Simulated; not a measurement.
Timings for CuInSiH3F: HF and r²SCAN

CuInSiH3F has 7 atoms, and is taken here as neutral and with spin multiplicity 1. A run at the r²SCAN-D4/def2-SVP level (104 basis functions) needed 1.3 s, on 2 threads of an Intel Xeon 6975P-C (Granite Rapids). Every run below took under ten seconds.

Neighbour distances include: Cu–In 2.96 Å, In–Si 2.79 Å, Si–F 1.71 Å, Cu–H 1.51 to 1.54 Å. Single points, run with an electronic-structure code. Hardware for each run: 2 threads of an Intel Xeon 6975P-C (Granite Rapids).

Method     Basis                     Energy (hartree)  HOMO–LUMO gap (eV)  Wall time  Notes
r²SCAN-D4  def2-SVP (104 functions)  −2221.37391       2.53                1.3 s      no search from other starts; core potential
HF         STO-3G (62 functions)     −7688.47952       –                   4.5 s

No ratio is drawn from the two times, since the runs differ in settings.

The r²SCAN-D4/def2-SVP run was launched with:
    dft run input.yaml --threads 2 --pin off --max-ram 4350MiB --events-out events.jsonl --progress --plain --runs-dir runs

Each time is the wall time of a single run on a shared host, where other jobs can slow it. The program was a development build of December 2026, and later builds may differ in speed. Unless noted, its times include a search for a lower state from other starts. Results belong to these settings; their convergence is not shown here.
